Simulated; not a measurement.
# BSi12N16: results and run times by method

The system is a supercell of composition BSi12N16. A run at the HSE06 level (29 atoms, 1×1×1 shifted k mesh) finished in 25 s, on 8 threads of an Arm Neoverse V1, building on an earlier run. Every run below took under a minute.

Cell: 29 atoms, edges of 7.663, 7.663 and 5.852 Å, angles of 90°, 90° and 120°, 10.26 Å³ per atom. Single points with forces, computed with an electronic-structure code. Settings: a 1×1×1 shifted k mesh; spin-polarised; total moment held. Each one ran with 8 threads of an Arm Neoverse V1.

| Method | Basis | Gap (eV) | Largest force (eV/Å) | Net moment (μB) | Wall time | Notes |
| --- | --- | --- | --- | --- | --- | --- |
| LDA | PAW (an earlier set), 420 eV | 0.78 | 0.084 | 1.00 | 2.5 s |  |
| PBE | PAW (an earlier set), 550 eV | 1.06 | 0.025 | 1.00 | 3.7 s |  |
| r²SCAN | PAW (an earlier set), 500 eV | 1.69 | 0.139 | 1.00 | 6.8 s |  |
| HSE06 | PAW (an earlier set), 420 eV | 2.41 | 0.166 | 1.00 | 25 s | started from an earlier run; also populations, field gradients and analysis of states |

No ratio to PBE is drawn for r²SCAN or HSE06, since the runs differ in settings. From LDA to HSE06 the gap goes from 0.78 to 2.41 eV.

The HSE06 run was launched with `dft run input.yaml --threads 8 --pin off --max-ram 19783MiB --backend cpu --events-out ev --progress --plain --runs-dir out`.

Times are wall-clock times, each measured once on a shared host, where other jobs can slow it. The times of the program are those of a development build of December 2026. With spin, its times can include a search for a lower state. Gaps lie between the cell's highest filled and lowest empty level on the k mesh. The 1×1×1 mesh is coarse, and a denser one would cost more. The results hold for the settings shown, and need not be converged.
